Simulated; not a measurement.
# The cost of calculations on BGePH2

BGePH2 has 5 atoms, and is taken here as neutral and with spin multiplicity 1. A run at the r²SCAN-D4/def2-SVP level (74 basis functions) needed 1.2 s, on 2 threads of an Arm Neoverse V1. Every run below took under ten seconds.

Neighbour distances: Ge–P 2.17 Å, B–Ge 2.50 Å, B–P 1.85 Å, B–H 1.17 to 1.20 Å. Single points, computed with an electronic-structure code. Hardware for each run: 2 threads of an Arm Neoverse V1.
- r²SCAN-D4 (def2-SVP, 74 functions; no search from other starts): 1.2 s; energy −2443.94800 hartree
- HF (STO-3G, 34 functions): 0.14 s; energy −2414.12097 hartree

No ratio is drawn from the two times, since the runs differ in settings.

The r²SCAN-D4/def2-SVP run was launched with `dft run input.yaml --threads 2 --pin off --max-ram 4350MiB --events-out events.jsonl --progress --plain --runs-dir runs`.

Each time is the wall time of a single run on a shared host, where other jobs can slow it. The times of the program are those of a development build of December 2026. Unless noted, its times include a search for a lower state from other starts. Results belong to these settings; their convergence is not shown here.
